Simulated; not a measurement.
# The cost of calculations on C5H6O2

C5H6O2 (SMILES OC1(O)C=CC=C1) has 13 atoms, and is taken here as neutral and with spin multiplicity 1. A run at the r²SCAN-D4/def2-SVP level (128 basis functions) took 1.3 s, on 2 threads of an Intel Xeon 6975P-C (Granite Rapids). Every run below took under ten seconds.

Neighbour distances: C–O 1.40 Å, C–C 1.33 to 1.52 Å, O–H 0.96 Å, C–H 1.07 to 1.08 Å. Single points, run with an electronic-structure code. Each run used 2 threads of an Intel Xeon 6975P-C (Granite Rapids).

| Method | Basis | Energy (hartree) | HOMO–LUMO gap (eV) | Wall time | Notes |
| --- | --- | --- | --- | --- | --- |
| r²SCAN-D4 | def2-SVP (128 functions) | −344.08665 | 3.64 | 1.3 s | no search from other starts |
| HF | STO-3G (41 functions) | −338.11617 | – | 0.18 s |  |

No ratio is drawn from the two times, since the runs differ in settings.

The r²SCAN-D4/def2-SVP run was launched with `dft run input.yaml --threads 2 --pin off --max-ram 5220MiB --events-out events.jsonl --progress --plain --runs-dir runs`.

Each time is the wall time of a single run on a host shared with other jobs, which makes it rough. The times of the program are those of a development build of December 2026. Unless noted, its times include a search for a lower state from other starts. The results hold for the settings shown, and need not be converged.
